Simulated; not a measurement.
# The cost of calculations on In3GaP4

The system is a crystal of composition In3GaP4. A run at the HSE06 level (8 atoms, 4×2×2 k mesh) took 90 s, on 4 threads of an Arm Neoverse V2.

Cell: 8 atoms, space group Amm2, edges of 4.094, 7.104 and 7.104 Å, angles of 70.5°, 90° and 90°, 24.34 Å³ per atom. Single points with forces, stress and bands on a path, computed with an electronic-structure code. Settings: no spin polarisation. Hardware for each run: 4 threads of an Arm Neoverse V2.
- PBE (plane waves to 420 eV with PAW; 6×4×4 mesh): 22 s; gap 0.57 eV, pressure 1.8 GPa, largest force 0.033 eV/Å
- r²SCAN (plane waves to 500 eV with PAW; 6×4×4 mesh): 17 s; gap 0.97 eV, pressure 0.0 GPa, largest force 0.003 eV/Å
- HSE06 (plane waves to 420 eV with PAW; 4×2×2 mesh; also fields on a grid): 90 s; gap 1.37 eV, pressure −0.1 GPa, largest force 0.073 eV/Å
- PBE0 (plane waves to 420 eV with PAW; 4×2×2 mesh): 91 s; gap 2.03 eV, pressure −0.3 GPa, largest force 0.075 eV/Å

No ratio to PBE is drawn for r²SCAN, HSE06 or PBE0, since the runs differ in settings.

Starting cell: 8 atoms, space group Amm2, edges of 4.134, 7.166 and 7.166 Å, angles of 70.5°, 90° and 90°, 25.02 Å³ per atom. Relaxation of cell and atoms, run with an electronic-structure code. Settings: plane waves to 500 eV with PAW; a 6×4×4 k mesh; no spin polarisation. r²SCAN took 60 s on 4 threads of an Arm Neoverse V2. Result: relaxed volume 24.34 Å³/atom, gap 0.97 eV.

The HSE06 run was launched with `dft run input.yaml --threads 4 --pin off --max-ram 6451MiB --backend cpu --events-out ev --progress --plain --runs-dir out`.

Each time is the wall time of a single run on a host shared with other jobs, which makes it rough. The times of the program are those of a development build of December 2026. Gaps are read on the k mesh, which can miss the band edges. The results hold for the settings shown, and need not be converged.
